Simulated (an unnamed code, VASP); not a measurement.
Timings for KTlO2: PBE, G₀W₀@PBE and more

The system is a crystal of composition KTlO2. A run at the G₀W₀@PBE level (4 atoms, 4×4×4 k mesh) finished in 2.2 min in the unnamed code, on 2 threads of an Arm Neoverse V2.

Cell: 4 atoms, space group R-3m, edges of 6.417 Å, angles of 31.2°, 15.71 Å³ per atom. Single points, computed with the unnamed code. Settings: no spin polarisation.

Method      Basis        k mesh  Gap (eV)  Pressure (GPa)  Largest force (eV/Å)  Wall time  Hardware                                       Notes
PBE         PAW, 420 eV  6×6×6   1.00      4.1             0.255                 1.2 s      4 threads, Arm Neoverse N1                     also forces and stress
r²SCAN      PAW, 500 eV  8×8×8   1.30      0.0             0.001                 7.2 s      1 thread, Intel Xeon 6975P-C (Granite Rapids)  also forces, stress and analysis of states
HSE06       PAW, 420 eV  4×4×4   2.09      −1.3            0.274                 18 s       4 threads, Arm Neoverse N1                     also forces and stress
HSE06       PAW, 420 eV  6×6×6   2.08      −1.3            0.279                 84 s       4 threads, Arm Neoverse V1                     also forces, stress, bands on a path and fields on a grid
G₀W₀@HSE06  PAW, 420 eV  4×4×4   2.42      –               –                     4.1 min    2 threads, Arm Neoverse V2                     236 empty bands; screening to 140 eV; contour deformation
G₀W₀@LDA    PAW, 420 eV  4×4×4   1.79      –               –                     2.3 min    2 threads, Arm Neoverse V2                     236 empty bands; screening to 140 eV; contour deformation
G₀W₀@PBE    PAW, 420 eV  4×4×4   1.77      –               –                     2.2 min    2 threads, Arm Neoverse V2                     236 empty bands; screening to 140 eV; contour deformation

No ratio to PBE is drawn for the higher levels, since the runs differ in hardware or settings. From PBE to HSE06 (6×6×6 mesh) the gap goes from 1.00 to 2.08 eV. The 2.42 eV of G₀W₀@HSE06 is a quasiparticle gap; its starting point has 2.09 eV.

Starting cell: 4 atoms, space group R-3m, edges of 6.420 Å, angles of 31.2°, 15.76 Å³ per atom. Relaxations of cell and atoms, computed with VASP 6.6.1. Settings: plane waves to 600 eV with PAW (K_sv, O, Tl_d); no spin polarisation.

Method  k mesh    Relaxed volume (Å³/atom)  Gap (eV)  Hardware
PBE     6×6×6     16.43                     0.86      1 MPI rank, Intel Xeon Platinum 8259CL (Cascade Lake)
r²SCAN  12×12×12  15.76                     1.28      1 MPI rank, Intel Xeon (Emerald Rapids)

The G₀W₀@PBE run was launched with:
    dft run input.yaml --threads 2 --pin off --max-ram 3686MiB --backend cpu --events-out ev --progress --plain --runs-dir out

Each time is the wall time of a single run on a shared host, where other jobs can slow it. The unnamed code was a development build of December 2026, and later builds may differ in speed. Gaps are read on the k mesh, which can miss the band edges. The results hold for the settings shown, and need not be converged.
